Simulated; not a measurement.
# Timings for CaPbI4: PBEsol and r²SCAN

The system is a crystal of composition CaPbI4. A relaxation of cell and atoms at the r²SCAN+rVV10 level (6 atoms, 4×4×4 k mesh) took 4.4 min, on 2 threads of an Arm Neoverse V2. Every run below took under ten minutes.

Starting cell: 6 atoms, space group I222, edges of 6.668 Å, angles of 108°, 113.6° and 106.9°, 37.89 Å³ per atom. Relaxation of cell and atoms, computed with an electronic-structure code. Settings: plane waves to 500 eV with PAW; a 4×4×4 k mesh; no spin polarisation. r²SCAN+rVV10 took 4.4 min on 2 threads of an Arm Neoverse V2. Result: relaxed volume 39.87 Å³/atom, gap 2.23 eV.

Starting cell: 6 atoms, space group P1, edges of 6.634, 6.769 and 6.612 Å, angles of 108.4°, 114.2° and 106.9°, 37.47 Å³ per atom. Relaxation of cell and atoms, computed with an electronic-structure code. Settings: plane waves to 420 eV with PAW; a 4×4×4 k mesh; no spin polarisation. PBEsol took 9.6 min on 2 threads of an Arm Neoverse V2. Result: relaxed volume 43.73 Å³/atom, gap 1.93 eV.

The r²SCAN+rVV10 run was launched with `dft run input.yaml --threads 2 --pin off --max-ram 2211MiB --backend cpu --events-out ev --progress --plain --runs-dir out`.

Each time is the wall time of a single run on a shared host, where other jobs can slow it. The times of the program are those of a development build of December 2026. Gaps are read on the k mesh, which can miss the band edges. Results belong to these settings; their convergence is not shown here.
